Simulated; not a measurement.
# The cost of calculations on SnSi3H9Cl

SnSi3H9Cl (SMILES [SiH3][Sn]([SiH3])([SiH3])[Cl]) has 14 atoms, and is taken here as neutral and with spin multiplicity 1. A run at the CCSD(T)/def2-SVP level (143 basis functions) took 15 s, on 4 threads of an Intel Xeon Platinum 8259CL (Cascade Lake).

Neighbour distances: Sn–Cl 2.37 Å, Sn–Si 2.57 Å, Si–H 1.48 to 1.49 Å. Single points, run with an electronic-structure code. Settings: core potential. Each run used 4 threads of an Intel Xeon Platinum 8259CL (Cascade Lake).

| Method | Basis | Energy (hartree) | Correlation energy (hartree) | HOMO–LUMO gap (eV) | Dipole (D) | Wall time | Notes |
| --- | --- | --- | --- | --- | --- | --- | --- |
| LDA | def2-TZVPP (344 functions) | −1543.09247 | – | 4.29 | – | 2.7 s |  |
| BLYP-D4 | def2-TZVPP (344 functions) | −1548.42357 | – | 4.40 | – | 4.0 s |  |
| B97M-V | def2-TZVPP (344 functions) | −1548.14267 | – | 4.87 | – | 16 s |  |
| r²SCAN-D4 | def2-TZVPP (344 functions) | −1548.45402 | – | 4.83 | 2.68 | 9.0 s | also forces |
| HF | def2-TZVP (252 functions) | −1544.98975 | – | – | – | 5.5 s |  |
| HSE06-D4 | def2-TZVPP (344 functions) | −1547.94771 | – | 5.48 | – | 9.0 s |  |
| PBE0-D4 | def2-TZVPP (344 functions) | −1547.97854 | – | 6.23 | – | 8.0 s |  |
| r²SCANh-D4 | def2-TZVPP (344 functions) | −1548.43793 | – | 5.48 | – | 12 s |  |
| PBE-QIDH | def2-TZVPP (344 functions) | −1547.43036 | – | – | – | 13 s | 24 frozen orbitals |
| MP2 | def2-TZVPP (344 functions) | −1545.89001 | −0.89872 | – | – | 9.5 s | 24 frozen orbitals |
| RPA@PBE | def2-TZVPP (344 functions) | −1546.46881 | −1.56227 | – | – | 12 s | 24 frozen orbitals |
| CCSD(T) | def2-SVP (143 functions) | −1545.17012 | −0.65406 | – | – | 15 s | 24 frozen orbitals |

With matching settings and hardware, PBE-QIDH/def2-TZVPP took about 4.6 times as long as LDA/def2-TZVPP, MP2/def2-TZVPP about 3.5 times and RPA@PBE/def2-TZVPP about 4.2 times. No ratio to LDA/def2-TZVPP is drawn for r²SCAN-D4/def2-TZVPP or CCSD(T)/def2-SVP, since the runs differ in settings.

The CCSD(T)/def2-SVP run was launched with `dft run in.yaml --threads 4 --pin off --events-out ev --progress --plain --max-ram 11315MiB`.

Each time is the wall time of a single run on a shared host, where other jobs can slow it. The program was a development build of December 2026, and later builds may differ in speed. Unless noted, its times include a search for a lower state from other starts. Results belong to these settings; their convergence is not shown here.
